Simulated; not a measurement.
# SiNH5: results and run times by method

SiNH5 has 7 atoms, and is taken here as neutral and with spin multiplicity 1. A run at the CCSDT(Q)/cc-pVDZ level (57 basis functions) took 2.4 min, on 1 thread of an Intel Xeon Platinum 8488C (Sapphire Rapids). Every run below took under five minutes.

Neighbour distances: Si–H 1.53 to 1.54 Å, N–H 1.01 Å. No bond of normal length joins NH2 and SiH3, which come within 1.60 Å. The geometry need not be a minimum. Single points, computed with an electronic-structure code. Hardware for each run: 1 thread of an Intel Xeon Platinum 8488C (Sapphire Rapids).

| Method | Basis | Energy (hartree) | Correlation energy (hartree) | Wall time | Notes |
| --- | --- | --- | --- | --- | --- |
| PBE | cc-pVDZ (57 functions) | −346.86988 | – | 7.0 s | unrestricted |
| r²SCAN | cc-pVDZ (57 functions) | −347.03604 | – | 13 s | unrestricted |
| HF | cc-pVDZ (57 functions) | −346.15908 | – | 3.2 s | unrestricted |
| B3LYP | cc-pVDZ (57 functions) | −347.12000 | – | 8.0 s | unrestricted |
| PBE0 | cc-pVDZ (57 functions) | −346.90250 | – | 8.5 s | unrestricted |
| ωB97M-V | cc-pVDZ (57 functions) | −347.02009 | – | 27 s | unrestricted |
| B2PLYP | cc-pVDZ (57 functions) | −346.89673 | – | 9.5 s | 6 frozen orbitals; unrestricted |
| MP2 | cc-pVDZ (57 functions) | −346.41006 | −0.25097 | 11 s | 6 frozen orbitals; unrestricted; also forces |
| RPA@PBE | cc-pVDZ (57 functions) | −346.62631 | −0.51549 | 8.5 s | 6 frozen orbitals; unrestricted |
| SC-NEVPT2(2,2) | cc-pVDZ (57 functions) | −346.41781 | – | 2.6 s | frozen core |
| CCSD(T) | cc-pVDZ (57 functions) | −346.46370 | −0.30462 | 17 s | 6 frozen orbitals; unrestricted |
| CCSDT | STO-3G (19 functions) | −342.18463 | −0.11412 | 2.9 s | 6 frozen orbitals; unrestricted |
| CCSDT(Q) | cc-pVDZ (57 functions) | −346.47029 | −0.38877 | 2.4 min | 6 frozen orbitals |

No ratio to PBE/cc-pVDZ is drawn for the higher levels, because of different settings or searches for a lower state. ⟨S²⟩ of the unrestricted determinant reaches 0.98, against 0.00 for a pure spin state. MP2/cc-pVDZ gives 82 % of the correlation energy of CCSD(T)/cc-pVDZ. The T1 diagnostic reaches 0.058, so coupled cluster is less dependable here than usual. A busy host probably lengthened several of these runs.

The CCSDT(Q)/cc-pVDZ run was launched with `dft run in.yaml --threads 1 --pin off --events-out ev --progress --plain --max-ram 2393MiB`.

Times are wall-clock times, each measured once on a host shared with other jobs, which makes it rough. The times of the program are those of a development build of December 2026. Unless noted, its times include a search for a lower state from other starts. Results belong to these settings; their convergence is not shown here.
